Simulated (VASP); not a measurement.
# NaCu15O8 at 2 levels of theory: results, times and hardware

The system is a supercell of composition NaCu15O8. A run at the r²SCAN level (24 atoms, 3×3×3 k mesh) took 44 min in VASP, with 1 MPI rank on an AMD EPYC (Zen 4).

Cell: 24 atoms, edges of 7.379 Å, angles of 109.5°, 12.88 Å³ per atom. Single points with forces and stress, run with VASP 6.6.1. Settings: a 3×3×3 k mesh; no spin polarisation.

| Method | Basis | Gap (eV) | Pressure (GPa) | Largest force (eV/Å) | Wall time | Hardware | Notes |
| --- | --- | --- | --- | --- | --- | --- | --- |
| PBE | PAW (Cu, Na_pv, O), 520 eV | 0.62 | 6.8 | 0.037 | 6.0 min | 1 MPI rank, AMD EPYC 9R14 (Zen 4) |  |
| r²SCAN | PAW (Cu, Na_pv, O), 580 eV | 0.84 | 2.6 | 0.113 | 44 min | 1 MPI rank, AMD EPYC (Zen 4) | also field gradients |

No cost ratio is given, since the runs differ in hardware and settings. The time of r²SCAN includes a first step with PBE, which took 11 min.

Each step of the r²SCAN run was launched with `mpirun -np 1 vasp_std > vasp.out`.

Each time is the wall time of a single run on a host shared with other jobs, which makes it rough. Gaps lie between the cell's highest filled and lowest empty level on the k mesh. The results hold for the settings shown, and need not be converged.
